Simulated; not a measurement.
# The cost of calculations on C3H4N

C3H4N (SMILES [C-]1=NCC1) has 8 atoms, and is taken here with a charge of −1 and with spin multiplicity 1. A run at the CCSD(T)/def2-TZVPPD level (216 basis functions) needed 1.8 min, on 2 threads of an Arm Neoverse V1. Every run below took under five minutes.

Neighbour distances: C–N 1.32 to 1.47 Å, C–C 1.53 to 1.56 Å, C–H 1.10 to 1.11 Å. Single points, run with an electronic-structure code. Settings: def2-TZVPPD (216 functions). Hardware for each run: 2 threads of an Arm Neoverse V1.

| Method | Energy (hartree) | Correlation energy (hartree) | HOMO–LUMO gap (eV) | Wall time | Notes |
| --- | --- | --- | --- | --- | --- |
| PBE-D4 | −171.22737 | – | – | 3.1 s |  |
| r²SCAN-D4 | −171.33255 | – | – | 6.5 s |  |
| B3LYP-D4 | −171.45159 | – | – | 4.1 s |  |
| PBE0-D4 | −171.23411 | – | 3.46 | 3.6 s |  |
| ωB97M-V | −171.36876 | – | – | 13 s |  |
| CCSD(T) | −171.07508 | −0.76415 | – | 1.8 min | 4 frozen orbitals |

At the same numerical settings on the same kind of machine, r²SCAN-D4 took about 2.1 times as long as PBE-D4, ωB97M-V about 4.0 times and CCSD(T) about 35 times. The highest filled level lies above zero in at least one run, where the extra charge is then held only by the finite basis.

The CCSD(T) run was launched with `dft run in.yaml --threads 2 --pin off --events-out ev --progress --plain --max-ram 4352MiB`.

Times are wall-clock times, each measured once on a host shared with other jobs, which makes it rough. The times of the program are those of a development build of December 2026. Unless noted, its times include a search for a lower state from other starts. Results belong to these settings; their convergence is not shown here.
